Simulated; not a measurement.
# How long does CCSD(T) take for BGeH3?

BGeH3 (SMILES [BH3]->[Ge]) has 5 atoms, and is taken here as neutral and with spin multiplicity 3, which need not be its ground state. A run at the CCSD(T)/def2-TZVPP level (121 basis functions) needed 35 s, on 1 thread of an Intel Xeon Platinum 8375C (Ice Lake). Every run below took under a minute.

Neighbour distances: B–Ge 2.20 Å, B–H 1.20 to 1.28 Å. Single point, run with an electronic-structure code. Settings: def2-TZVPP (121 functions); unrestricted. CCSD(T) (10 frozen orbitals) took 35 s on 1 thread of an Intel Xeon Platinum 8375C (Ice Lake). Result: energy −2102.08743 hartree, correlation energy −0.36199 hartree.

Another geometry was used too. Neighbour distances: B–Ge 1.99 Å, B–H 1.19 to 1.27 Å. Single point, run with an electronic-structure code. Settings: def2-SVP (61 functions); unrestricted; no search from other starts. r²SCAN-D4 took 2.8 s on 1 thread of an Intel Xeon Platinum 8375C (Ice Lake). Result: energy −2103.23836 hartree.

The CCSD(T)/def2-TZVPP run was launched with `dft run input.yaml --threads 1 --pin off --max-ram 2610MiB --events-out events.jsonl --progress --plain --runs-dir runs`.

Each time is the wall time of a single run on a shared host, where other jobs can slow it. The program was a development build of December 2026, and later builds may differ in speed. Unless noted, its times include a search for a lower state from other starts. Results belong to these settings; their convergence is not shown here.
